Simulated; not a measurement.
Rb4Br3 at 8 levels of theory: results, times and hardware

Rb4Br3 has 7 atoms, and is taken here as neutral and with spin multiplicity 2. A run at the RPA@PBE/def2-TZVP level (276 basis functions) took 40 s, on 4 threads of an Arm Neoverse V2, building on an earlier run. Every run below took under a minute.

Neighbour distances: Rb–Rb 4.65 to 4.74 Å, Rb–Br 3.32 to 3.33 Å. Single points, run with an electronic-structure code. Settings: unrestricted; no search from other starts. Each run used 4 threads of an Arm Neoverse V2.

Method     Basis                      Energy (hartree)  Correlation energy (hartree)  Dipole (D)  Wall time  Notes
PBE-D4     def2-TZVP (276 functions)  −7818.05873       –                             0.68        22 s       core potential; started from an earlier run; also forces
r²SCAN-D4  def2-TZVP (276 functions)  −7819.24840       –                             –           52 s       core potential; started from an earlier run
HF         STO-3G (142 functions)     −19264.96730      –                             –           8.0 s
BHLYP-D4   def2-TZVP (276 functions)  −7819.05291       –                             –           30 s       core potential; started from an earlier run
PBE0-D4    def2-TZVP (276 functions)  −7818.33485       –                             –           28 s       core potential; started from an earlier run
B2PLYP     def2-TZVP (276 functions)  −7817.74385       –                             –           44 s       27 frozen orbitals; core potential; started from an earlier run
MP2        def2-TZVP (276 functions)  −7813.99388       −1.13270                      –           27 s       27 frozen orbitals; core potential; started from an earlier run
RPA@PBE    def2-TZVP (276 functions)  −7814.51389       −1.71094                      –           40 s       27 frozen orbitals; core potential; started from an earlier run

No ratio to PBE-D4/def2-TZVP is drawn for the higher levels, since the runs differ in settings.

The RPA@PBE/def2-TZVP run was launched with:
    dft run in.yaml --threads 4 --pin off --events-out ev --progress --plain --max-ram 4787MiB

Each time is the wall time of a single run on a shared host, where other jobs can slow it. The program was a development build of December 2026, and later builds may differ in speed. The results hold for the settings shown, and need not be converged.
